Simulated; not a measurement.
# Timings for C3H9Cl3Ga2: PBE, CCSD(T) and more

C3H9Cl3Ga2 has 17 atoms, and is taken here as neutral and with spin multiplicity 1. A run at the CCSD(T)/def2-TZVPP level (441 basis functions) finished in 18 s, on one NVIDIA H100 GPU and 11 threads of an AMD EPYC 7R13 (Zen 3). Every run below took under a minute.

Neighbour distances: Ga–Cl 2.15 to 2.47 Å, Ga–C 1.94 to 1.98 Å, C–H 1.09 to 1.10 Å. Single points, computed with an electronic-structure code. Settings: def2-TZVPP (441 functions). Each one ran with one NVIDIA H100 GPU and 11 threads of an AMD EPYC 7R13 (Zen 3).
- PBE-D4: 1.6 s; energy −5349.03388 hartree
- r²SCAN-D4: 2.0 s; energy −5350.16701 hartree
- B3LYP-D4: 1.6 s; energy −5350.52360 hartree
- PBE0-D4: 1.9 s; energy −5349.25113 hartree, HOMO–LUMO gap 6.97 eV
- ωB97M-V: 2.2 s; energy −5349.99591 hartree
- CCSD(T) (36 frozen orbitals): 18 s; energy −5345.84703 hartree, correlation energy −1.71347 hartree

No ratio to PBE-D4 is drawn for the higher levels, because of a GPU on a shared host.

The CCSD(T) run was launched with `dft run in.yaml --threads 11 --pin off --events-out ev --progress --plain --max-ram 120832MiB --backend cuda --devices 0, --max-vram 75GiB`.

Each time is the wall time of a single run on a shared host, where other jobs can slow it. The program was a development build of December 2026, and later builds may differ in speed. Unless noted, its times include a search for a lower state from other starts. Results belong to these settings; their convergence is not shown here.
